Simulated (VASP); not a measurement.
MgEu3 at 2 levels of theory: results, times and hardware

The system is a crystal of composition MgEu3. A run at the r²SCAN level (8 atoms, 5×5×3 k mesh) finished in 3.6 h in VASP, with 1 MPI rank on an AMD EPYC (Zen 5).

Cell: 8 atoms, space group Pm-3m, edges of 5.299, 5.299 and 10.598 Å, angles of 90°, 37.20 Å³ per atom. Single points with populations, computed with VASP 6.6.1. Settings: spin-polarised.

Method    Basis                 k mesh  Gap (eV)  Pressure (GPa)  Wall time  Hardware                                                Notes
PBEsol+U  PAW (Eu, Mg), 520 eV  6×6×3   none      0.8             20 min     4 MPI ranks, Intel Xeon Platinum 8259CL (Cascade Lake)  U = 7.8 eV on Eu
r²SCAN    PAW (Eu, Mg), 800 eV  5×5×3   none      −0.3            3.6 h      1 MPI rank, AMD EPYC (Zen 5)

No cost ratio is given, since the runs differ in hardware and settings. The time of r²SCAN includes a first step with PBE, which took 1.8 h.

Each step of the r²SCAN run was launched with:
    mpirun -np 1 vasp_std > vasp.out

Times are wall-clock times, each measured once on a host shared with other jobs, which makes it rough. Results belong to these settings; their convergence is not shown here.
